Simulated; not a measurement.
# The cost of calculations on ZnSi17N24

The system is a supercell of composition ZnSi17N24 with a charge of −1 per cell. A run at the HSE06 level (42 atoms, 1×1×1 shifted k mesh) needed 52 s, on one NVIDIA H100 GPU and 2 threads of an AMD EPYC 7R13 (Zen 3). Every run below took under a minute.

Cell: 42 atoms, edges of 7.625, 7.625 and 8.731 Å, angles of 90°, 90° and 120°, 10.47 Å³ per atom. Single points with forces, populations and analysis of states, computed with an electronic-structure code. Settings: a 1×1×1 shifted k mesh; spin-polarised; symmetry off. Each one ran with one NVIDIA H100 GPU and 2 threads of an AMD EPYC 7R13 (Zen 3).

| Method | Basis | Gap (eV) | Largest force (eV/Å) | Net moment (μB) | Wall time | Notes |
| --- | --- | --- | --- | --- | --- | --- |
| r²SCAN | PAW, 500 eV | 0.12 | 0.362 | 1.00 | 15 s |  |
| HSE06 | PAW, 420 eV | 0.68 | 1.974 | 1.00 | 52 s | also fields on a grid |

No ratio is drawn from the two times, since the runs differ in settings.

The HSE06 run was launched with `dft run in.yaml --threads 2 --pin off --max-ram 30400MiB --runs-dir r --events-out ev --progress --plain --backend cuda --devices 0, --max-vram 18GiB`.

Times are wall-clock times, each measured once on a host shared with other jobs, which makes it rough. Other jobs may have used the GPU too. The times of the program are those of a development build of December 2026. With spin, its times can include a search for a lower state. Gaps lie between the cell's highest filled and lowest empty level on the k mesh. The 1×1×1 mesh is coarse, and a denser one would cost more. The results hold for the settings shown, and need not be converged.
